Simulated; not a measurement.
How long does CAM-B3LYP take for C2H6SSi?

C2H6SSi (SMILES CC1[SiH2]S1) has 10 atoms, and is taken here as neutral and with spin multiplicity 3, which need not be its ground state. A run at the CAM-B3LYP/6-31G* level (76 basis functions) needed 8.5 s, on 2 threads of an Arm Neoverse V1. Every run below took under ten seconds.

Neighbour distances include: Si–S 2.09 Å, C–S 1.87 Å, Si–C 1.84 Å, C–C 1.51 Å. Single points with forces, computed with an electronic-structure code. Settings: unrestricted. Each run used 2 threads of an Arm Neoverse V1.

Method       Basis                  Energy (hartree)  Dipole (D)  Wall time  Notes
CAM-B3LYP    6-31G* (76 functions)  −767.23919        2.69        8.5 s
r²SCAN50-D4  6-31G (56 functions)   −767.06151        2.71        6.5 s      density fitting

No cost ratio is given, since the runs differ in settings.

The CAM-B3LYP/6-31G* run was launched with:
    dft run in.yaml --threads 2 --pin off --events-out ev --progress --plain --max-ram 4352MiB

Each time is the wall time of a single run on a shared host, where other jobs can slow it. The program was a development build of December 2026, and later builds may differ in speed. Unless noted, its times include a search for a lower state from other starts. Results belong to these settings; their convergence is not shown here.
